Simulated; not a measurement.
# C6H7FOS: results and run times by method

C6H7FOS (SMILES CSC1=C(F)CC=CO1) has 16 atoms, and is taken here as neutral and with spin multiplicity 1. A run at the CCSD(T)/def2-SVP level (165 basis functions) needed 76 s, on 4 threads of an Arm Neoverse V2. Every run below took under five minutes.

Neighbour distances include: C–S 1.76 to 1.83 Å, C–F 1.34 Å, C–O 1.37 to 1.38 Å, C–C 1.34 to 1.51 Å. Single points, computed with an electronic-structure code. Hardware for each run: 4 threads of an Arm Neoverse V2.
- MP2 (def2-TZVPP, 388 functions; 13 frozen orbitals): 17 s; energy −804.84250 hartree, correlation energy −1.61535 hartree
- CCSD(T) (def2-SVP, 165 functions; 13 frozen orbitals): 76 s; energy −804.01553 hartree, correlation energy −1.40060 hartree

No ratio is drawn from the two times, since the runs differ in settings.

Another geometry was used too. Neighbour distances include: C–S 1.77 to 1.82 Å, C–F 1.36 Å, C–O 1.36 to 1.37 Å, C–C 1.32 to 1.50 Å. Single point, computed with an electronic-structure code. Settings: def2-SVP (165 functions); no search from other starts. r²SCAN-D4 took 2.8 s on 4 threads of an Arm Neoverse V2. Result: energy −805.38121 hartree.

The CCSD(T)/def2-SVP run was launched with `dft run input.yaml --threads 4 --pin off --max-ram 7830MiB --events-out events.jsonl --progress --plain --runs-dir runs`.

Times are wall-clock times, each measured once on a shared host, where other jobs can slow it. The times of the program are those of a development build of December 2026. Unless noted, its times include a search for a lower state from other starts. Results belong to these settings; their convergence is not shown here.
